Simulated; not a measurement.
# CFSe: results and run times by method

CFSe (SMILES [C]#[Se]F) has 3 atoms, and is taken here as neutral and with spin multiplicity 2. A run at the CCSD(T)/def2-TZVPP level (110 basis functions) needed 18 s, on 1 thread of an Intel Xeon 6975P-C (Granite Rapids).

Neighbour distances: Se–F 1.82 Å, C–Se 1.74 Å. Single points, run with an electronic-structure code. Settings: unrestricted. Each one ran with 1 thread of an Intel Xeon 6975P-C (Granite Rapids).

| Method | Basis | Energy (hartree) | Correlation energy (hartree) | Dipole (D) | Wall time | Notes |
| --- | --- | --- | --- | --- | --- | --- |
| PBE0 | def2-TZVPD (134 functions) | −2538.96661 | – | 1.69 | 4.2 s | also forces |
| CCSD(T) | def2-TZVPP (110 functions) | −2537.72491 | −0.68166 | – | 18 s | 11 frozen orbitals |

No ratio is drawn from the two times, since the runs differ in settings.

Another geometry was used too. Neighbour distances: Se–F 1.95 Å, C–Se 1.70 Å. Single point, computed with an electronic-structure code. Settings: def2-SVP (60 functions); unrestricted; no search from other starts. r²SCAN-D4 took 1.2 s on 1 thread of an Intel Xeon 6975P-C (Granite Rapids). Result: energy −2538.84908 hartree.

The CCSD(T)/def2-TZVPP run was launched with `dft run input.yaml --threads 1 --pin off --max-ram 2610MiB --events-out events.jsonl --progress --plain --runs-dir runs`.

Times are wall-clock times, each measured once on a host shared with other jobs, which makes it rough. The times of the program are those of a development build of December 2026. Unless noted, its times include a search for a lower state from other starts. The results hold for the settings shown, and need not be converged.
